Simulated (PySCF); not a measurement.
C5H7NSSi: results and run times by method

C5H7NSSi (SMILES S[SiH2]c1ccccn1) has 15 atoms, and is taken here as neutral and with spin multiplicity 1. An NMR calculation at the PBE0/pcSseg-1 level (185 basis functions) needed 31 s in PySCF, on 1 thread of an Arm Neoverse V1. Every run below took under a minute.

Neighbour distances include: Si–S 2.13 Å, Si–C 1.89 Å, C–N 1.32 to 1.33 Å, C–C 1.38 to 1.39 Å. NMR calculation with field gradients, run with PySCF 2.14.0 (with in-house routines). Settings: pcSseg-1 (185 functions); density fitting. PBE0 took 31 s on 1 thread of an Arm Neoverse V1. Result: mean C shielding 42.5 ppm, mean H shielding 25.08 ppm, HOMO–LUMO gap 5.66 eV.

Neighbour distances include: Si–S 2.13 Å, Si–C 1.89 Å, C–N 1.32 to 1.33 Å, C–C 1.38 to 1.39 Å. NMR calculation with field gradients, run with PySCF 2.14.0 (with in-house routines). Settings: pcSseg-1 (185 functions); density fitting. ωB97X-D took 58 s on 1 thread of an Intel Xeon Platinum 8259CL (Cascade Lake). Result: mean C shielding 41.5 ppm, mean H shielding 25.20 ppm, HOMO–LUMO gap 9.29 eV.

Each time is the wall time of a single run on a shared host, where other jobs can slow it. The results hold for the settings shown, and need not be converged.
